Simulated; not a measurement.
# The cost of calculations on InHO2

InHO2 has 4 atoms, and is taken here with a charge of +1 and with spin multiplicity 2. A run at the PBE0-D4/def2-TZVP level (118 basis functions) finished in 2.5 s, on 2 threads of an Arm Neoverse V2, building on an earlier run.

Neighbour distances: O–O 1.30 Å, O–H 0.98 Å. No bond of normal length joins In and HO2, which come within 2.61 Å. Single points, run with an electronic-structure code. Settings: def2-TZVP (118 functions); unrestricted; no search from other starts; core potential; started from an earlier run. Each run used 2 threads of an Arm Neoverse V2.
- PBE-D4: 1.9 s; energy −340.77162 hartree
- PBE0-D4: 2.5 s; energy −340.75318 hartree

No ratio is drawn from the two times, because of a start from an earlier run.

The PBE0-D4 run was launched with `dft run in.yaml --threads 2 --pin off --events-out ev --progress --plain --max-ram 4352MiB`.

Each time is the wall time of a single run on a host shared with other jobs, which makes it rough. The program was a development build of December 2026, and later builds may differ in speed. The results hold for the settings shown, and need not be converged.
